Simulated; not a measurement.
# C2H10N2Si: results and run times by method

C2H10N2Si (SMILES NCC(N)[SiH3]) has 15 atoms, and is taken here as neutral and with spin multiplicity 1. A geometry optimisation at the BHLYP/cc-pVDZ level (124 basis functions) finished in 40 s, on 2 threads of an Intel Xeon Platinum 8581C (Emerald Rapids). Every run below took under a minute.

Neighbour distances at the start include: Si–C 1.90 Å, C–N 1.41 to 1.42 Å, C–C 1.56 Å, Si–H 1.45 to 1.49 Å. Geometry optimisations, run with an electronic-structure code.

| Method | Basis | Energy (hartree) | Dipole (D) | Wall time | Hardware |
| --- | --- | --- | --- | --- | --- |
| PBE-D4 | def2-SVP (124 functions) | −480.57786 | 1.88 | 22 s | 2 threads, Intel Xeon Platinum 8488C (Sapphire Rapids) |
| BHLYP | cc-pVDZ (124 functions) | −481.08578 | 1.91 | 40 s | 2 threads, Intel Xeon Platinum 8581C (Emerald Rapids) |

No cost ratio is given, since the runs differ in hardware and settings.

The BHLYP/cc-pVDZ run was launched with `dft run input.yaml --threads 2 --pin off --max-ram 3072MiB --backend cpu --events-out ev --progress --plain --runs-dir out`.

Times are wall-clock times, each measured once on a shared host, where other jobs can slow it. The program was a development build of December 2026, and later builds may differ in speed. Unless noted, its times include a search for a lower state from other starts. The results hold for the settings shown, and need not be converged.
